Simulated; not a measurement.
# The cost of calculations on Cd7Se6Br2

Cd7Se6Br2 has 15 atoms, and is taken here as neutral and with spin multiplicity 1. A run at the RPA@PBE/def2-SVP level (473 basis functions) needed 10 s, on one NVIDIA H100 GPU and 2 threads of an AMD EPYC 7R13 (Zen 3), building on an earlier run. Every run below took under a minute.

Neighbour distances: Cd–Cd 2.69 to 3.57 Å, Cd–Br 2.56 to 3.23 Å, Cd–Se 2.52 to 3.04 Å, Se–Se 2.42 to 2.98 Å. Single points, run with an electronic-structure code. Settings: def2-SVP (473 functions); no search from other starts; core potential; started from an earlier run. Each one ran with one NVIDIA H100 GPU and 2 threads of an AMD EPYC 7R13 (Zen 3).
- BLYP-D4 (density fitting): 3.9 s; energy −20729.92326 hartree, HOMO–LUMO gap 1.37 eV
- PBE-D4 (density fitting; also forces): 4.0 s; energy −20727.01632 hartree, HOMO–LUMO gap 1.41 eV, dipole 3.22 D
- r²SCAN-D4 (density fitting): 5.5 s; energy −20730.24515 hartree, HOMO–LUMO gap 1.64 eV
- PBE0-D4 (density fitting): 7.5 s; energy −20727.56681 hartree, HOMO–LUMO gap 2.67 eV
- MP2 (72 frozen orbitals): 9.0 s; energy −20714.26014 hartree, correlation energy −4.53899 hartree
- RPA@PBE (72 frozen orbitals): 10 s; energy −20715.57531 hartree, correlation energy −6.13899 hartree

No ratio to PBE-D4 is drawn for the higher levels, since the runs differ in settings.

The RPA@PBE run was launched with `dft run in.yaml --threads 2 --pin off --events-out ev --progress --plain --max-ram 31744MiB --backend cuda --devices 0, --max-vram 18GiB`.

Each time is the wall time of a single run on a host shared with other jobs, which makes it rough. Other jobs may have used the GPU too. The times of the program are those of a development build of December 2026. Results belong to these settings; their convergence is not shown here.
